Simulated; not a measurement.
# C: results and run times by method

The system is a periodic cell of composition C. A run at the HSE06 level (64 atoms, 1×1×1 shifted k mesh) took 39 s, on one NVIDIA H100 GPU and 2 threads of an AMD EPYC 7R13 (Zen 3). Every run below took under a minute.

Cell: 64 atoms, space group P1, edges of 7.385, 7.385 and 7.108 Å, angles of 90°, 6.06 Å³ per atom. Single points with forces, populations and analysis of states, computed with an electronic-structure code. Settings: plane waves to 420 eV with PAW; a 1×1×1 shifted k mesh; no spin polarisation; symmetry off. Each one ran with one NVIDIA H100 GPU and 2 threads of an AMD EPYC 7R13 (Zen 3).
- PBEsol (also stress): 19 s; gap 3.81 eV, largest force 5.346 eV/Å
- HSE06: 39 s; largest force 5.756 eV/Å

No cost ratio is given, since the runs differ in settings. At one k point in this cell, the results of HSE06 may be off. The forces show that the atoms are well away from equilibrium.

The HSE06 run was launched with `dft run in.yaml --threads 2 --pin off --max-ram 30400MiB --runs-dir r --events-out ev --progress --plain --backend cuda --devices 0, --max-vram 18GiB`.

Times are wall-clock times, each measured once on a shared host, where other jobs can slow it. Other jobs may have used the GPU too. The times of the program are those of a development build of December 2026. Gaps are read on the k mesh, which can miss the band edges. The 1×1×1 mesh is coarse, and a denser one would cost more. Results belong to these settings; their convergence is not shown here.
